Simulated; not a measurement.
# How long does r²SCAN take for Hf4Si?

The system is a crystal of composition Hf4Si. A run at the r²SCAN level (10 atoms, 6×6×6 k mesh) finished in 35 s, on 1 thread of an AMD EPYC 9R45 (Zen 5).

Cell: 10 atoms, space group P4/nbm, edges of 6.251, 6.251 and 5.522 Å, angles of 90°, 21.58 Å³ per atom. Single points with forces and stress, computed with an electronic-structure code. Settings: a 6×6×6 k mesh; no spin polarisation. Each run used 1 thread of an AMD EPYC 9R45 (Zen 5).
- PBE (plane waves to 420 eV with PAW; also bands on a path, DOS, Bader charges, populations and fields on a grid): 2.0 min; no gap, pressure 0.0 GPa, largest force 0.002 eV/Å
- r²SCAN (plane waves to 500 eV with PAW): 35 s; no gap, pressure −1.1 GPa, largest force 0.116 eV/Å

No cost ratio is given, since the runs differ in settings.

The r²SCAN run was launched with `dft run input.yaml --threads 1 --pin off --max-ram 2560MiB --backend cpu --events-out ev --progress --plain --runs-dir out`.

Times are wall-clock times, each measured once on a shared host, where other jobs can slow it. The times of the program are those of a development build of December 2026. The results hold for the settings shown, and need not be converged.
